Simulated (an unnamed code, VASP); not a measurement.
NaHF2 at 9 levels of theory: results, times and hardware

The system is a crystal of composition NaHF2. A run at the G₀W₀@PBE level (4 atoms, 4×4×4 k mesh) finished in 1.7 min in the unnamed code, on 2 threads of an Intel Xeon Platinum 8259CL (Cascade Lake).

Cell: 4 atoms, space group C2, edges of 3.764, 3.764 and 3.139 Å, angles of 96.8°, 96.8° and 97.6°, 10.84 Å³ per atom. Single points, run with the unnamed code. Settings: no spin polarisation.

Method      Basis                                k mesh  Gap (eV)  Pressure (GPa)  Largest force (eV/Å)  Correlation energy (eV/atom)  Wall time  Hardware                                                 Notes
PBE         PAW, 420 eV                          6×6×6   6.77      3.3             0.191                 –                             2.4 s      4 threads, Intel Xeon at 2.5 GHz (Skylake/Cascade Lake)  also forces and stress
r²SCAN      PAW, 500 eV                          6×6×8   7.55      0.0             0.002                 –                             13 s       2 threads, Arm Neoverse N1                               also forces and stress
HSE06       PAW, 420 eV                          4×4×4   9.00      0.9             0.219                 –                             20 s       4 threads, Intel Xeon at 2.5 GHz (Skylake/Cascade Lake)  also forces, stress and fields on a grid
PBE0        PAW, 420 eV                          6×6×6   9.78      0.9             0.211                 –                             65 s       2 threads, Arm Neoverse V2                               also forces, stress, bands on a path and fields on a grid
RPA@PBE     norm-conserving potentials, 1320 eV  4×4×4   –         –               –                     −8.978                        23 min     1 × NVIDIA H100 + 2 threads, AMD EPYC 7R13 (Zen 3)       response to 341 eV, extrapolated; also fields on a grid
G₀W₀@HSE06  PAW, 420 eV                          4×4×4   12.02     –               –                     –                             3.1 min    2 threads, Intel Xeon Platinum 8259CL (Cascade Lake)     163 empty bands; screening to 140 eV; contour deformation
G₀W₀@LDA    PAW, 420 eV                          4×4×4   11.04     –               –                     –                             1.8 min    2 threads, Intel Xeon Platinum 8259CL (Cascade Lake)     163 empty bands; screening to 140 eV; contour deformation
G₀W₀@PBE    PAW, 420 eV                          4×4×4   11.07     –               –                     –                             1.7 min    2 threads, Intel Xeon Platinum 8259CL (Cascade Lake)     163 empty bands; screening to 140 eV; contour deformation

No ratio to PBE is drawn for the higher levels, since the runs differ in hardware or settings. The gap is 3.01 eV wider with PBE0 than with PBE. The 12.02 eV of G₀W₀@HSE06 is a quasiparticle gap; its starting point has 9.00 eV.

The starting cell is the same as above. Relaxation of cell and atoms, run with the unnamed code. Further output: fields on a grid. Settings: plane waves to 420 eV with PAW; a 4×4×6 k mesh; no spin polarisation. HSE06 took 2.1 min on 2 threads of an Arm Neoverse V2. Result: relaxed volume 11.34 Å³/atom, gap 8.83 eV.

Starting cell: 4 atoms, space group C2, edges of 3.874, 3.874 and 3.233 Å, angles of 96.3°, 96.3° and 98.7°, 11.81 Å³ per atom. Relaxations of cell and atoms, run with the unnamed code. Further output: fields on a grid. Settings: a 6×6×8 k mesh; no spin polarisation. Each one ran with 2 threads of an Arm Neoverse V2.

Method  Basis        Relaxed volume (Å³/atom)  Gap (eV)  Wall time
PBEsol  PAW, 420 eV  11.22                     6.56      27 s
r²SCAN  PAW, 500 eV  10.84                     7.55      56 s

No cost ratio is given, since the runs differ in settings.

Another cell: 4 atoms, space group C2, edges of 3.822, 3.822 and 3.244 Å, angles of 96.1°, 96.1° and 96.9°, 11.61 Å³ per atom. Single points with forces and stress, computed with VASP 6.6.1. Settings: no spin polarisation.

Method  Basis                      k mesh  Gap (eV)  Pressure (GPa)  Largest force (eV/Å)  Notes
PBE     PAW (F, H, Na_pv), 520 eV  7×7×8   6.48      0.1             0.106                 also fields on a grid
r²SCAN  PAW (F, H, Na_pv), 660 eV  3×3×3   7.39      −3.1            0.114                 also fields on a grid
HSE06   PAW (F, H, Na_pv), 520 eV  3×3×3   8.77      −1.9            0.319

The G₀W₀@PBE run was launched with:
    dft run input.yaml --threads 2 --pin off --max-ram 3686MiB --backend cpu --events-out ev --progress --plain --runs-dir out

Times are wall-clock times, each measured once on a host shared with other jobs, which makes it rough. Other jobs may have used the GPU too. The unnamed code was a development build of December 2026, and later builds may differ in speed. Gaps are read on the k mesh, which can miss the band edges. Results belong to these settings; their convergence is not shown here.
